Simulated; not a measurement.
# C2H5AlF2O at 11 levels of theory: results, times and hardware

C2H5AlF2O (SMILES CC[O][Al]([F])[F]) has 11 atoms, and is taken here as neutral and with spin multiplicity 1. A run at the CCSD(T)/def2-TZVPP level (267 basis functions) needed 3.5 min, on 4 threads of an Arm Neoverse V2.

Neighbour distances include: Al–F 1.63 to 1.64 Å, Al–O 1.66 Å, C–O 1.41 Å, C–C 1.51 Å. Single points, computed with an electronic-structure code. Each one ran with 4 threads of an Arm Neoverse V2.

| Method | Basis | Energy (hartree) | Correlation energy (hartree) | HOMO–LUMO gap (eV) | Dipole (D) | Wall time | Notes |
| --- | --- | --- | --- | --- | --- | --- | --- |
| LDA | def2-TZVPP (267 functions) | −593.32681 | – | 5.15 | – | 1.1 s |  |
| revPBE-D4 | def2-TZVPP (267 functions) | −596.77123 | – | 5.39 | – | 1.8 s |  |
| B97M-V | def2-TZVPP (267 functions) | −596.77765 | – | 5.84 | – | 8.5 s |  |
| r²SCAN-D4 | def2-TZVPP (267 functions) | −596.74070 | – | 6.10 | 2.32 | 4.2 s | also forces |
| HSE06-D4 | def2-TZVPP (267 functions) | −596.42864 | – | 6.95 | – | 2.7 s |  |
| PBE0-D4 | def2-TZVPP (267 functions) | −596.45138 | – | 7.73 | – | 2.5 s |  |
| r²SCAN0-D4 | def2-TZVPP (267 functions) | −596.69171 | – | 8.24 | – | 4.1 s |  |
| B2PLYP | def2-TZVPP (267 functions) | −596.59550 | – | – | – | 4.8 s | 10 frozen orbitals |
| MP2 | def2-QZVPP (505 functions) | −595.96153 | −1.25325 | – | – | 19 s | 10 frozen orbitals |
| RPA@PBE | def2-TZVPP (267 functions) | −596.41051 | −1.79738 | – | – | 5.0 s | 10 frozen orbitals |
| CCSD(T) | def2-TZVPP (267 functions) | −595.90233 | −1.21933 | – | – | 3.5 min | 10 frozen orbitals |

On like hardware and at like settings, B2PLYP/def2-TZVPP took about 4.3 times as long as LDA/def2-TZVPP, RPA@PBE/def2-TZVPP about 4.6 times and CCSD(T)/def2-TZVPP about 190 times. No ratio to LDA/def2-TZVPP is drawn for r²SCAN-D4/def2-TZVPP or MP2/def2-QZVPP, since the runs differ in settings.

The CCSD(T)/def2-TZVPP run was launched with `dft run in.yaml --threads 4 --pin off --events-out ev --progress --plain --max-ram 10444MiB`.

Times are wall-clock times, each measured once on a shared host, where other jobs can slow it. The program was a development build of December 2026, and later builds may differ in speed. Unless noted, its times include a search for a lower state from other starts. Results belong to these settings; their convergence is not shown here.
